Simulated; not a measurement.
# Timings for MoSBr: PBE and r²SCAN

The system is a crystal of composition MoSBr. A relaxation of cell and atoms at the r²SCAN level (12 atoms, 6×6×6 k mesh) took 2.6 min, on 1 thread of an Intel Xeon Platinum 8488C (Sapphire Rapids).

Starting cell: 12 atoms, space group F-43m, edges of 7.093 Å, angles of 60°, 21.03 Å³ per atom. Relaxations of cell and atoms, run with an electronic-structure code. Settings: a 6×6×6 k mesh; no spin polarisation.
- PBE (plane waves to 420 eV with PAW): 2.2 min on 1 thread of an Arm Neoverse V1; relaxed volume 21.27 Å³/atom, gap 0.77 eV
- r²SCAN (plane waves to 500 eV with PAW): 2.6 min on 1 thread of an Intel Xeon Platinum 8488C (Sapphire Rapids); relaxed volume 21.00 Å³/atom, gap 1.08 eV

No ratio is drawn from the two times, since the runs differ in hardware and settings.

The r²SCAN run was launched with `dft run input.yaml --threads 1 --pin off --max-ram 2560MiB --backend cpu --events-out ev --progress --plain --runs-dir out`.

Times are wall-clock times, each measured once on a shared host, where other jobs can slow it. The times of the program are those of a development build of December 2026. Gaps are read on the k mesh, which can miss the band edges. Results belong to these settings; their convergence is not shown here.
